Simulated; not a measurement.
# What r²SCANh and B97M-V cost for CH2AlFOSeSi

CH2AlFOSeSi has 8 atoms, and is taken here with a charge of +1 and with spin multiplicity 2. A run at the B97M-V/aug-cc-pVTZ level (343 basis functions) needed 44 s, on 4 threads of an Arm Neoverse V1.

Neighbour distances include: Si–Se 2.27 Å, Al–Se 2.33 Å, Si–F 1.60 Å, Si–C 1.97 Å. Single points, run with an electronic-structure code. Settings: unrestricted. Hardware for each run: 4 threads of an Arm Neoverse V1.

| Method | Basis | Energy (hartree) | Wall time | Notes |
| --- | --- | --- | --- | --- |
| B97M-V | aug-cc-pVTZ (343 functions) | −3170.22242 | 44 s | density fitting; scalar-relativistic |
| r²SCANh-D3(BJ)-ATM | 6-31G* (114 functions) | −3147.13754 | 11 s | also forces |

No cost ratio is given, since the runs differ in settings.

The B97M-V/aug-cc-pVTZ run was launched with `dft run in.yaml --threads 4 --pin off --events-out ev --progress --plain --max-ram 10444MiB`.

Each time is the wall time of a single run on a host shared with other jobs, which makes it rough. The program was a development build of December 2026, and later builds may differ in speed. Unless noted, its times include a search for a lower state from other starts. The results hold for the settings shown, and need not be converged.
